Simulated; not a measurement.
# Timings for Ga6Al: PBE, B2PLYP and more

Ga6Al has 7 atoms, and is taken here with a charge of +1 and with spin multiplicity 3, which need not be its ground state. A run at the B2PLYP/def2-TZVP level (325 basis functions) took 2.0 min, on 4 threads of an Intel Xeon Platinum 8259CL (Cascade Lake), building on an earlier run. Every run below took under five minutes.

Neighbour distances: Ga–Ga 2.52 to 2.84 Å, Ga–Al 2.53 to 2.82 Å. Single points, computed with an electronic-structure code. Settings: def2-TZVP (325 functions); unrestricted; no search from other starts. Each run used 4 threads of an Intel Xeon Platinum 8259CL (Cascade Lake).

| Method | Energy (hartree) | Wall time | Notes |
| --- | --- | --- | --- |
| PBE-D4 | −11789.61004 | 37 s | started from an earlier run |
| PBE0-D4 | −11789.82805 | 2.1 min |  |
| B2PLYP | −11789.13263 | 2.0 min | 59 frozen orbitals; started from an earlier run |

No ratio to PBE-D4 is drawn for PBE0-D4 or B2PLYP, because of different settings or a start from an earlier run.

The B2PLYP run was launched with `dft run in.yaml --threads 4 --pin off --events-out ev --progress --plain --max-ram 6963MiB`.

Each time is the wall time of a single run on a shared host, where other jobs can slow it. The times of the program are those of a development build of December 2026. The results hold for the settings shown, and need not be converged.
